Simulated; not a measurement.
# What PBE and MP2 cost for Sn4O5

Sn4O5 has 9 atoms, and is taken here as neutral and with spin multiplicity 1. A run at the MP2/def2-SVP level (174 basis functions) took 5.5 s, on 4 threads of an AMD EPYC 7B13 (Zen 3), building on an earlier run. Every run below took under a minute.

Neighbour distances: Sn–Sn 3.13 Å, Sn–O 2.01 to 2.26 Å, O–O 1.51 Å. Single points, run with an electronic-structure code. Settings: no search from other starts; core potential; started from an earlier run. Each run used 4 threads of an AMD EPYC 7B13 (Zen 3).

| Method | Basis | Energy (hartree) | Correlation energy (hartree) | HOMO–LUMO gap (eV) | Dipole (D) | Wall time | Notes |
| --- | --- | --- | --- | --- | --- | --- | --- |
| PBE-D4 | def2-TZVP (355 functions) | −1233.35809 | – | 2.22 | 3.62 | 7.0 s | also forces |
| r²SCAN-D4 | def2-TZVP (355 functions) | −1233.85716 | – | 2.56 | – | 12 s |  |
| HSE06-D4 | def2-TZVP (355 functions) | −1233.30453 | – | 3.21 | – | 16 s |  |
| PBE0-D4 | def2-TZVP (355 functions) | −1233.32644 | – | 3.95 | – | 17 s |  |
| B2PLYP | def2-TZVP (355 functions) | −1232.65233 | – | – | – | 26 s | 21 frozen orbitals |
| MP2 | def2-SVP (174 functions) | −1228.83355 | −1.32142 | – | – | 5.5 s | 21 frozen orbitals |

No ratio to PBE-D4/def2-TZVP is drawn for the higher levels, since the runs differ in settings.

The MP2/def2-SVP run was launched with `dft run in.yaml --threads 4 --pin off --events-out ev --progress --plain --max-ram 4787MiB`.

Times are wall-clock times, each measured once on a host shared with other jobs, which makes it rough. The times of the program are those of a development build of December 2026. Results belong to these settings; their convergence is not shown here.
